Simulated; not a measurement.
# What r²SCAN and PBE0 cost for C5H3N3O

C5H3N3O (SMILES N#Cc1cnc(C=O)[nH]1) has 12 atoms, and is taken here as neutral and with spin multiplicity 3, which need not be its ground state. A run at the PBE0/def2-SVPD level (207 basis functions) finished in 31 s, on 4 threads of an Arm Neoverse V1. Every run below took under a minute.

Neighbour distances include: C–O 1.21 Å, C–N 1.16 to 1.37 Å, C–C 1.40 to 1.47 Å, N–H 1.02 Å. Single point, computed with an electronic-structure code. Settings: def2-SVPD (207 functions); unrestricted. PBE0 took 31 s on 4 threads of an Arm Neoverse V1. Result: energy −430.89489 hartree.

Another geometry was used too. Neighbour distances include: C–O 1.21 Å, C–N 1.15 to 1.36 Å, C–C 1.39 to 1.45 Å, N–H 1.01 Å. Single point, run with an electronic-structure code. Settings: def2-SVP (141 functions); unrestricted; no search from other starts. r²SCAN-D4 took 11 s on 2 threads of an Arm Neoverse V2. Result: energy −431.12712 hartree.

The PBE0/def2-SVPD run was launched with `dft run input.yaml --threads 4 --pin off --max-ram 7830MiB --events-out events.jsonl --progress --plain --runs-dir runs`.

Each time is the wall time of a single run on a host shared with other jobs, which makes it rough. The program was a development build of December 2026, and later builds may differ in speed. Unless noted, its times include a search for a lower state from other starts. Results belong to these settings; their convergence is not shown here.
